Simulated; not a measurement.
# The cost of calculations on YSi

YSi has 2 atoms, and is taken here with a charge of +1 and with spin multiplicity 3, which need not be its ground state. A run at the full CI/def2-SVP level (49 basis functions) finished in 41 s, on one NVIDIA H100 GPU and 1 thread of an AMD EPYC 7R13 (Zen 3). Every run below took under a minute.

Neighbour distances: Y–Si 2.65 Å. Single points, computed with an electronic-structure code. Settings: core potential.

| Method | Basis | Energy (hartree) | Correlation energy (hartree) | Wall time | Hardware | Notes |
| --- | --- | --- | --- | --- | --- | --- |
| PBE | def2-TZVPP (98 functions) | −327.31957 | – | 10 s | 1 × NVIDIA H100 + 2 threads, AMD EPYC 7R13 (Zen 3) | unrestricted |
| r²SCAN | def2-TZVPP (98 functions) | −327.44307 | – | 14 s | 1 × NVIDIA H100 + 2 threads, AMD EPYC 7R13 (Zen 3) | unrestricted; also forces |
| HF | def2-TZVPP (98 functions) | −326.52818 | – | 15 s | 1 thread, AMD EPYC 7R13 (Zen 3) | unrestricted |
| B3LYP | def2-TZVPP (98 functions) | −327.48763 | – | 4.0 s | 1 × NVIDIA H100 + 2 threads, AMD EPYC 7R13 (Zen 3) | unrestricted |
| CAM-B3LYP | def2-TZVPP (98 functions) | −327.41083 | – | 4.1 s | 1 × NVIDIA H100 + 2 threads, AMD EPYC 7R13 (Zen 3) | unrestricted |
| ωB97M-V | def2-TZVPP (98 functions) | −327.35412 | – | 7.5 s | 1 × NVIDIA H100 + 2 threads, AMD EPYC 7R13 (Zen 3) | unrestricted; also forces |
| B2PLYP | def2-TZVPP (98 functions) | −327.19201 | – | 20 s | 1 × NVIDIA H100 + 2 threads, AMD EPYC 7R13 (Zen 3) | 9 frozen orbitals; unrestricted |
| RPA@PBE | def2-TZVPP (98 functions) | −326.73437 | −0.25564 | 7.5 s | 1 × NVIDIA H100 + 2 threads, AMD EPYC 7R13 (Zen 3) | 9 frozen orbitals; unrestricted |
| CCSDT(Q) | def2-TZVPP (98 functions) | −326.65435 | −0.15736 | 48 s | 1 × NVIDIA H100 + 2 threads, AMD EPYC 7R13 (Zen 3) | 9 frozen orbitals; restricted open-shell |
| full CI | def2-SVP (49 functions) | −326.52150 | – | 41 s | 1 × NVIDIA H100 + 1 thread, AMD EPYC 7R13 (Zen 3) | 9 frozen orbitals; restricted open-shell |

No ratio to PBE/def2-TZVPP is drawn for the higher levels, because of different hardware or settings or searches for a lower state. ⟨S²⟩ of the unrestricted determinant reaches 2.92, against 2.00 for a pure spin state. The T1 diagnostic reaches 0.067, so coupled cluster is less dependable here than usual.

Another geometry was used too. Neighbour distances: Y–Si 2.66 Å. Single points, computed with an electronic-structure code. Settings: def2-SVP (49 functions); core potential. Each one ran with 1 thread of an AMD EPYC 9R45 (Zen 5).

| Method | Energy (hartree) | Correlation energy (hartree) | Wall time | Notes |
| --- | --- | --- | --- | --- |
| PBE | −327.20787 | – | 6.0 s | unrestricted |
| MP2 | −326.59910 | −0.18457 | 2.7 s | 5 frozen orbitals; unrestricted |
| CCSD(T) | −326.51907 | −0.13573 | 9.0 s | 9 frozen orbitals; restricted open-shell |

No ratio to PBE is drawn for MP2 or CCSD(T), since the runs differ in settings. ⟨S²⟩ of the unrestricted determinant reaches 2.95, against 2.00 for a pure spin state. The T1 diagnostic reaches 0.076, so coupled cluster is less dependable here than usual.

The full CI/def2-SVP run was launched with `dft run in.yaml --threads 1 --pin off --events-out ev --progress --plain --max-ram 16896MiB --backend cuda --devices 0, --max-vram 18GiB`.

Times are wall-clock times, each measured once on a host shared with other jobs, which makes it rough. Other jobs may have used the GPU too. The times of the program are those of a development build of December 2026. Unless noted, its times include a search for a lower state from other starts. The results hold for the settings shown, and need not be converged.
